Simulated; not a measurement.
# How long does PBE0 take for C9H13F9O3Si?

C9H13F9O3Si has 35 atoms, and is taken here with a charge of −1 and with spin multiplicity 2. A run at the PBE0-D4/def2-TZVP level (766 basis functions) took 16 s, on one NVIDIA H100 GPU and 2 threads of an AMD EPYC 7R13 (Zen 3). Every run below took under a minute.

Neighbour distances include: Si–O 1.67 Å, Si–C 1.87 Å, C–F 1.34 to 1.37 Å, C–O 1.41 to 1.42 Å. Single points, computed with an electronic-structure code. Settings: def2-TZVP (766 functions); unrestricted; no search from other starts; density fitting. Each one ran with one NVIDIA H100 GPU and 2 threads of an AMD EPYC 7R13 (Zen 3).

| Method | Energy (hartree) | Wall time | Notes |
| --- | --- | --- | --- |
| PBE-D4 | −1763.61799 | 12 s | started from an earlier run |
| HF | −1757.49849 | 12 s | started from an earlier run |
| PBE0-D4 | −1763.65037 | 16 s |  |

No ratio to PBE-D4 is drawn for PBE0-D4, since the runs differ in settings. The highest filled level lies above zero in at least one run, where the extra charge is then held only by the finite basis.

The PBE0-D4 run was launched with `dft run in.yaml --threads 2 --pin off --events-out ev --progress --plain --max-ram 32768MiB --backend cuda --devices 0, --max-vram 18GiB`.

Times are wall-clock times, each measured once on a host shared with other jobs, which makes it rough. Other jobs may have used the GPU too. The program was a development build of December 2026, and later builds may differ in speed. The results hold for the settings shown, and need not be converged.
